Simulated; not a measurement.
# What HF and r²SCAN cost for CH8BNSe

CH8BNSe (SMILES [BH3-][NH2+]C[SeH]) has 12 atoms, and is taken here as neutral and with spin multiplicity 1. A run at the r²SCAN-D4/def2-SVP level (114 basis functions) finished in 1.3 s, on 2 threads of an Intel Xeon Platinum 8488C (Sapphire Rapids). Every run below took under ten seconds.

Neighbour distances include: C–Se 1.99 Å, C–N 1.44 Å, B–N 1.66 Å, Se–H 1.45 Å. Single points, run with an electronic-structure code. Each one ran with 2 threads of an Intel Xeon Platinum 8488C (Sapphire Rapids).

| Method | Basis | Energy (hartree) | Wall time | Notes |
| --- | --- | --- | --- | --- |
| r²SCAN-D4 | def2-SVP (114 functions) | −2523.59414 | 1.3 s | no search from other starts |
| HF | STO-3G (41 functions) | −2493.72098 | 1.4 s |  |

No cost ratio is given, since the runs differ in settings.

The r²SCAN-D4/def2-SVP run was launched with `dft run input.yaml --threads 2 --pin off --max-ram 4350MiB --events-out events.jsonl --progress --plain --runs-dir runs`.

Each time is the wall time of a single run on a shared host, where other jobs can slow it. The times of the program are those of a development build of December 2026. Unless noted, its times include a search for a lower state from other starts. The results hold for the settings shown, and need not be converged.
